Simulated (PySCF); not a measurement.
How long does PBE0 take for C7H7FO?

C7H7FO (SMILES OCc1cccc(F)c1) has 16 atoms, and is taken here as neutral and with spin multiplicity 1. An NMR calculation at the PBE0/pcSseg-2 level (422 basis functions) took 2.5 min in PySCF, on 2 threads of an AMD EPYC.

Neighbour distances include: C–F 1.34 Å, C–O 1.41 Å, C–C 1.38 to 1.51 Å, O–H 0.96 Å. NMR calculations, computed with PySCF 2.14.0 (with in-house routines). Settings: pcSseg-2 (422 functions); density fitting. Hardware for each run: 2 threads of an AMD EPYC.

Method   Mean C shielding (ppm)  Mean H shielding (ppm)  HOMO–LUMO gap (eV)  Wall time  Notes
KT3      61.5                    26.07                   4.67                2.7 min
B97-2    56.5                    25.95                   6.28                2.4 min
PBE0     54.7                    25.80                   6.55                2.5 min    also field gradients
ωB97X-D  53.5                    25.91                   10.05               3.1 min

At the same numerical settings on the same kind of machine, ωB97X-D took about 1.2 times as long as KT3. No ratio to KT3 is drawn for PBE0, since the runs differ in settings.

Each time is the wall time of a single run on a host shared with other jobs, which makes it rough. The results hold for the settings shown, and need not be converged.
